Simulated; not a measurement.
# The cost of calculations on Cu3Cl6

Cu3Cl6 has 9 atoms, and is taken here as neutral and with spin multiplicity 2. A run at the PBE0-D4/def2-TZVP level (357 basis functions) finished in 1.8 min, on 4 threads of an Arm Neoverse V1, building on an earlier run. Every run below took under five minutes.

Neighbour distances: Cu–Cu 2.77 to 3.23 Å, Cu–Cl 2.14 to 2.41 Å. Single points, run with an electronic-structure code. Settings: def2-TZVP (357 functions); unrestricted; no search from other starts; started from an earlier run. Hardware for each run: 4 threads of an Arm Neoverse V1.

| Method | Energy (hartree) | Dipole (D) | Wall time | Notes |
| --- | --- | --- | --- | --- |
| PBE-D4 | −7681.30514 | 2.81 | 98 s | also forces |
| r²SCAN-D4 | −7682.94538 | – | 85 s |  |
| PBE0-D4 | −7681.48954 | – | 1.8 min |  |

No ratio to PBE-D4 is drawn for r²SCAN-D4 or PBE0-D4, since the runs differ in settings. ⟨S²⟩ of the unrestricted determinant reaches 1.73, against 0.75 for a pure spin state.

The PBE0-D4 run was launched with `dft run in.yaml --threads 4 --pin off --events-out ev --progress --plain --max-ram 6963MiB`.

Times are wall-clock times, each measured once on a host shared with other jobs, which makes it rough. The program was a development build of December 2026, and later builds may differ in speed. Results belong to these settings; their convergence is not shown here.
